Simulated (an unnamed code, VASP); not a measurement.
# How long does HSE06 take for BeAl31O47?

The system is a supercell of composition BeAl31O47 with a charge of +1 per cell. A run at the HSE06 level (79 atoms, 1×1×1 k mesh) took 6.9 min in VASP, on one NVIDIA H100 GPU and 4 MPI ranks on an AMD EPYC 7R13 (Zen 3).

Cell: 79 atoms, edges of 10.361 Å, angles of 55.3°, 8.87 Å³ per atom. Single points with forces and stress, run with VASP 6.6.1. Settings: a 1×1×1 k mesh; no spin polarisation.

| Method | Basis | Largest force (eV/Å) | Wall time | Hardware | Notes |
| --- | --- | --- | --- | --- | --- |
| PBE | PAW (Al, Be, O), 520 eV | 0.039 | 4.5 min | 1 MPI rank, AMD EPYC 7R13 (Zen 3) |  |
| r²SCAN | PAW (Al, Be, O), 580 eV | 0.201 | 24 min | 1 MPI rank, AMD EPYC (Zen 5) |  |
| HSE06 | PAW (Al, Be, O), 520 eV | 0.303 | 6.9 min | 1 × NVIDIA H100 + 4 MPI ranks, AMD EPYC 7R13 (Zen 3) | PRECFOCK = Fast |

No ratio to PBE is drawn for r²SCAN or HSE06, since the runs differ in hardware and settings. The times of r²SCAN and HSE06 include a first step with PBE, which took 7.3 min and 1.9 min.

The cell is the same as above. Single points with forces, run with the unnamed code. Settings: no spin polarisation. Each run used 8 threads of an Intel Xeon 6975P-C (Granite Rapids).

| Method | Basis | k mesh | Gap (eV) | Largest force (eV/Å) |
| --- | --- | --- | --- | --- |
| PBE | PAW (an earlier set), 420 eV | 1×1×1 shifted | 4.21 | 0.028 |
| r²SCAN | PAW (an earlier set), 500 eV | 1×1×1 | 4.61 | 0.187 |
| HSE06 | PAW (an earlier set), 420 eV | 1×1×1 | 5.74 | 0.323 |

No ratio to PBE is drawn for r²SCAN or HSE06, since the runs differ in settings.

Each step of the HSE06 (VASP) run was launched with `mpirun -np 4 vasp_gam > vasp.out`.

Each time is the wall time of a single run on a shared host, where other jobs can slow it. Other jobs may have used the GPU too. The unnamed code was a development build of December 2026. Gaps lie between the cell's highest filled and lowest empty level on the k mesh. The 1×1×1 mesh is coarse, and a denser one would cost more. The results hold for the settings shown, and need not be converged.
